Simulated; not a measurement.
# Timings for BSi2H3S: PBE, CCSD(T) and more

BSi2H3S has 7 atoms, and is taken here as neutral and with spin multiplicity 1. A run at the CCSD(T)/def2-TZVPP level (199 basis functions) needed 47 s, on 2 threads of an AMD EPYC 7B13 (Zen 3). Every run below took under a minute.

Neighbour distances include: Si–S 2.22 to 2.69 Å, Si–Si 2.36 Å, B–S 1.87 Å, B–Si 2.10 Å. Single points, computed with an electronic-structure code. Settings: def2-TZVPP (199 functions). Each one ran with 2 threads of an AMD EPYC 7B13 (Zen 3).

| Method | Energy (hartree) | Correlation energy (hartree) | HOMO–LUMO gap (eV) | Wall time | Notes |
| --- | --- | --- | --- | --- | --- |
| PBE-D4 | −1003.22682 | – | – | 2.7 s |  |
| r²SCAN-D4 | −1003.62212 | – | – | 5.5 s |  |
| B3LYP-D4 | −1003.78795 | – | – | 3.0 s |  |
| PBE0-D4 | −1003.30584 | – | 1.94 | 3.4 s |  |
| ωB97M-V | −1003.63141 | – | – | 9.5 s |  |
| CCSD(T) | −1002.27946 | −0.59614 | – | 47 s | 16 frozen orbitals |

On like hardware and at like settings, r²SCAN-D4 took about 2.1 times as long as PBE-D4, ωB97M-V about 3.6 times and CCSD(T) about 18 times. The T1 diagnostic reaches 0.064, so coupled cluster is less dependable here than usual.

The CCSD(T) run was launched with `dft run in.yaml --threads 2 --pin off --events-out ev --progress --plain --max-ram 4352MiB`.

Each time is the wall time of a single run on a host shared with other jobs, which makes it rough. The program was a development build of December 2026, and later builds may differ in speed. Unless noted, its times include a search for a lower state from other starts. Results belong to these settings; their convergence is not shown here.
